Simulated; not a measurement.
# What PBE and HSE06 cost for CuGa15N15

The system is a supercell of composition CuGa15N15 with a charge of −1 per cell. A run at the HSE06 level (31 atoms, 1×1×1 shifted k mesh) needed 49 s, on 8 threads of an Intel Xeon Platinum 8488C (Sapphire Rapids), building on an earlier run.

Cell: 31 atoms, edges of 6.437, 6.437 and 10.487 Å, angles of 90°, 90° and 120°, 12.14 Å³ per atom. Single points with forces, computed with an electronic-structure code. Settings: a 1×1×1 shifted k mesh; no spin polarisation. Hardware for each run: 8 threads of an Intel Xeon Platinum 8488C (Sapphire Rapids).

| Method | Basis | Gap (eV) | Largest force (eV/Å) | Wall time | Notes |
| --- | --- | --- | --- | --- | --- |
| PBE | PAW (an earlier set), 550 eV | 2.17 | 0.022 | 6.1 s |  |
| r²SCAN | PAW (an earlier set), 500 eV | 2.48 | 0.248 | 8.0 s |  |
| HSE06 | PAW (an earlier set), 420 eV | 3.44 | 0.432 | 49 s | started from an earlier run; also populations and analysis of states |

No ratio to PBE is drawn for r²SCAN or HSE06, since the runs differ in settings. At one k point in this cell, the results of HSE06 may be off.

The HSE06 run was launched with `dft run input.yaml --threads 8 --pin off --max-ram 18841MiB --backend cpu --events-out ev --progress --plain --runs-dir out`.

Each time is the wall time of a single run on a shared host, where other jobs can slow it. The program was a development build of December 2026, and later builds may differ in speed. Gaps lie between the cell's highest filled and lowest empty level on the k mesh. The 1×1×1 mesh is coarse, and a denser one would cost more. Results belong to these settings; their convergence is not shown here.
